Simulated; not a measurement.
# What PBE and PBE0 cost for C2H6InN

C2H6InN has 10 atoms, and is taken here as neutral and with spin multiplicity 3, which need not be its ground state. A run at the PBE0-D4/def2-TZVP level (179 basis functions) finished in 11 s, on 4 threads of an Arm Neoverse V1. Every run below took under five minutes.

Neighbour distances include: In–N 2.44 Å, C–N 1.17 Å, C–C 1.45 Å, In–H 1.75 Å. Single points, computed with an electronic-structure code. Settings: core potential.

| Method | Basis | Energy (hartree) | Dipole (D) | Wall time | Hardware | Notes |
| --- | --- | --- | --- | --- | --- | --- |
| PBE-D4 | def2-TZVP (179 functions) | −324.34593 | – | 8.0 s | 4 threads, Arm Neoverse V1 | unrestricted; no search from other starts; started from an earlier run |
| r²SCAN-D4 | def2-TZVP (179 functions) | −324.50209 | – | 18 s | 4 threads, Arm Neoverse V1 | unrestricted; no search from other starts; started from an earlier run |
| PBE0-D4 | def2-TZVP (179 functions) | −324.34386 | – | 11 s | 4 threads, Arm Neoverse V1 | unrestricted; no search from other starts |
| ωB97M-V | def2-SVP (98 functions) | −324.20507 | 9.17 | 94 s | 2 threads, Arm Neoverse V1 | restricted open-shell; also forces |

No ratio to PBE-D4/def2-TZVP is drawn for r²SCAN-D4/def2-TZVP, PBE0-D4/def2-TZVP or ωB97M-V/def2-SVP, because of different hardware or settings or a start from an earlier run.

The PBE0-D4/def2-TZVP run was launched with `dft run in.yaml --threads 4 --pin off --events-out ev --progress --plain --max-ram 3916MiB`.

Times are wall-clock times, each measured once on a host shared with other jobs, which makes it rough. The times of the program are those of a development build of December 2026. Unless noted, its times include a search for a lower state from other starts. Results belong to these settings; their convergence is not shown here.
